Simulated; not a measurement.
# What HF and r²SCAN cost for C4H4BN3

C4H4BN3 (SMILES Bc1ccn(C#N)n1) has 12 atoms, and is taken here as neutral and with spin multiplicity 1. A run at the r²SCAN-D4/def2-SVP level (132 basis functions) took 2.1 s, on 2 threads of an Intel Xeon Platinum 8375C (Ice Lake). Every run below took under ten seconds.

Neighbour distances include: N–N 1.33 Å, C–N 1.14 to 1.38 Å, C–C 1.36 to 1.43 Å, B–C 1.54 Å. Single points, run with an electronic-structure code. Each one ran with 2 threads of an Intel Xeon Platinum 8375C (Ice Lake).

| Method | Basis | Energy (hartree) | HOMO–LUMO gap (eV) | Wall time | Notes |
| --- | --- | --- | --- | --- | --- |
| r²SCAN-D4 | def2-SVP (132 functions) | −343.39829 | 4.31 | 2.1 s | no search from other starts |
| HF | STO-3G (44 functions) | −337.45629 | – | 0.30 s |  |

No ratio is drawn from the two times, since the runs differ in settings.

The r²SCAN-D4/def2-SVP run was launched with `dft run input.yaml --threads 2 --pin off --max-ram 5220MiB --events-out events.jsonl --progress --plain --runs-dir runs`.

Each time is the wall time of a single run on a shared host, where other jobs can slow it. The program was a development build of December 2026, and later builds may differ in speed. Unless noted, its times include a search for a lower state from other starts. The results hold for the settings shown, and need not be converged.
